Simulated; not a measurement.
# Timings for TeSe2: PBEsol and r²SCAN

The system is a crystal of composition TeSe2. A relaxation of cell and atoms at the r²SCAN+rVV10 level (3 atoms, 6×6×6 k mesh) took 16 s, on 2 threads of an AMD EPYC 7R13 (Zen 3). Every run below took under a minute.

Starting cell: 3 atoms, space group Fm-3m, edges of 4.812 Å, angles of 60°, 26.26 Å³ per atom. Relaxation of cell and atoms, computed with an electronic-structure code. Further output: fields on a grid. Settings: plane waves to 500 eV with PAW; a 6×6×6 k mesh; no spin polarisation. r²SCAN+rVV10 took 16 s on 2 threads of an AMD EPYC 7R13 (Zen 3). Result: relaxed volume 26.78 Å³/atom, no gap.

Starting cell: 3 atoms, space group Fm-3m, edges of 5.093 Å, angles of 60°, 31.13 Å³ per atom. Relaxation of cell and atoms, computed with an electronic-structure code. Settings: plane waves to 420 eV with PAW; a 6×6×6 k mesh; no spin polarisation. PBEsol took 4.4 s on 2 threads of an AMD EPYC 7R13 (Zen 3). Result: relaxed volume 26.26 Å³/atom, no gap.

The r²SCAN+rVV10 run was launched with `dft run input.yaml --threads 2 --pin off --max-ram 29491MiB --backend cpu --events-out ev --progress --plain --runs-dir out`.

Times are wall-clock times, each measured once on a shared host, where other jobs can slow it. The program was a development build of December 2026, and later builds may differ in speed. Results belong to these settings; their convergence is not shown here.
